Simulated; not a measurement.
# MgLa2Se4 at 2 levels of theory: results, times and hardware

The system is a crystal of composition MgLa2Se4. A run at the r²SCAN level (14 atoms, 5×5×5 k mesh) took 3.5 min, on 1 thread of an Arm Neoverse V2. Every run below took under five minutes.

Cell: 14 atoms, space group I-42d, edges of 7.803 Å, angles of 111.1°, 111.1° and 106.2°, 26.06 Å³ per atom. Single points with forces, stress, populations and field gradients, run with an electronic-structure code. Settings: a 5×5×5 k mesh; no spin polarisation. Hardware for each run: 1 thread of an Arm Neoverse V2.
- PBE (plane waves to 420 eV with PAW): 2.0 min; gap 1.70 eV, pressure 0.0 GPa, largest force 0.036 eV/Å
- r²SCAN (plane waves to 500 eV with PAW): 3.5 min; gap 2.14 eV, pressure −0.3 GPa, largest force 0.075 eV/Å

No ratio is drawn from the two times, since the runs differ in settings.

The r²SCAN run was launched with `dft run input.yaml --threads 1 --pin off --max-ram 3072MiB --backend cpu --events-out ev --progress --plain --runs-dir out`.

Times are wall-clock times, each measured once on a host shared with other jobs, which makes it rough. The times of the program are those of a development build of December 2026. Gaps are read on the k mesh, which can miss the band edges. The results hold for the settings shown, and need not be converged.
